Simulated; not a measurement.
# What PBE and CCSD(T) cost for CH6GeOS

CH6GeOS (SMILES OC[S][GeH3]) has 10 atoms, and is taken here as neutral and with spin multiplicity 1. A run at the CCSD(T)/def2-TZVPP level (236 basis functions) needed 2.7 min, on 4 threads of an Arm Neoverse V1. Every run below took under five minutes.

Neighbour distances include: Ge–S 2.21 Å, C–S 1.83 Å, C–O 1.39 Å, Ge–H 1.53 to 1.54 Å. Single points, run with an electronic-structure code. Each one ran with 4 threads of an Arm Neoverse V1.

| Method | Basis | Energy (hartree) | Correlation energy (hartree) | HOMO–LUMO gap (eV) | Dipole (D) | Wall time | Notes |
| --- | --- | --- | --- | --- | --- | --- | --- |
| PBE-D4 | def2-TZVPP (236 functions) | −2591.58057 | – | 4.91 | 1.83 | 2.5 s | also forces |
| r²SCAN-D4 | def2-TZVPP (236 functions) | −2592.10194 | – | 5.46 | 1.93 | 5.5 s | also forces |
| B3LYP-D4 | def2-TZVPP (236 functions) | −2592.27955 | – | 6.53 | 1.92 | 4.9 s | also forces |
| PBE0-D4 | def2-TZVPP (236 functions) | −2591.67437 | – | 7.02 | – | 3.2 s |  |
| ωB97X-V | def2-TZVPP (236 functions) | −2591.91136 | – | 11.43 | – | 8.0 s |  |
| B2PLYP | def2-TZVPP (236 functions) | −2591.61179 | – | – | – | 6.0 s | 16 frozen orbitals |
| MP2 | def2-QZVPP (453 functions) | −2590.40855 | −1.16570 | – | – | 24 s | 16 frozen orbitals |
| CCSD(T) | def2-TZVPP (236 functions) | −2590.11195 | −0.92817 | – | – | 2.7 min | 16 frozen orbitals |

With matching settings and hardware, r²SCAN-D4/def2-TZVPP took about 2.2 times as long as PBE-D4/def2-TZVPP, and B3LYP-D4/def2-TZVPP about 1.9 times. No ratio to PBE-D4/def2-TZVPP is drawn for the other higher levels, since the runs differ in settings.

The CCSD(T)/def2-TZVPP run was launched with `dft run in.yaml --threads 4 --pin off --events-out ev --progress --plain --max-ram 10444MiB`.

Times are wall-clock times, each measured once on a shared host, where other jobs can slow it. The times of the program are those of a development build of December 2026. Unless noted, its times include a search for a lower state from other starts. The results hold for the settings shown, and need not be converged.
